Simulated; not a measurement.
# Ni11: results and run times by method

The system is an interface cell of composition Ni11. A relaxation of the atoms and part of the cell at the r²SCAN+rVV10 level (11 atoms, 27×27×5 k mesh) needed 54 min, on 8 threads of an AMD EPYC (Zen 3).

Starting cell: 11 atoms, edges of 2.452, 2.452 and 22.025 Å, angles of 90°, 90° and 120°. Relaxation of the atoms and part of the cell, run with an electronic-structure code. Further output: populations and fields on a grid. Settings: plane waves to 500 eV with PAW (an earlier set); a 27×27×5 k mesh; spin-polarised. r²SCAN+rVV10 took 54 min on 8 threads of an AMD EPYC (Zen 3). Result: no gap, net moment 8.17 μB.

Another structure of this composition, at the start: 11 atoms, edges of 2.488, 2.488 and 22.348 Å, angles of 90°, 90° and 120°. Relaxation of the atoms, run with an electronic-structure code. Further output: populations and fields on a grid. Settings: plane waves to 420 eV with PAW (an earlier set); a 21×21×4 k mesh; spin-polarised. PBE took 3.7 min on 6 threads of an Intel Xeon 6975P-C (Granite Rapids). Result: no gap, net moment 7.10 μB.

The r²SCAN+rVV10 run was launched with `dft run input.yaml --threads 8 --pin off --max-ram 22528MiB --backend cpu --events-out ev --progress --plain --runs-dir out`.

Times are wall-clock times, each measured once on a shared host, where other jobs can slow it. The program was a development build of December 2026, and later builds may differ in speed. With spin, its times can include a search for a lower state. Some runs may not have reached the lowest state. The results hold for the settings shown, and need not be converged.
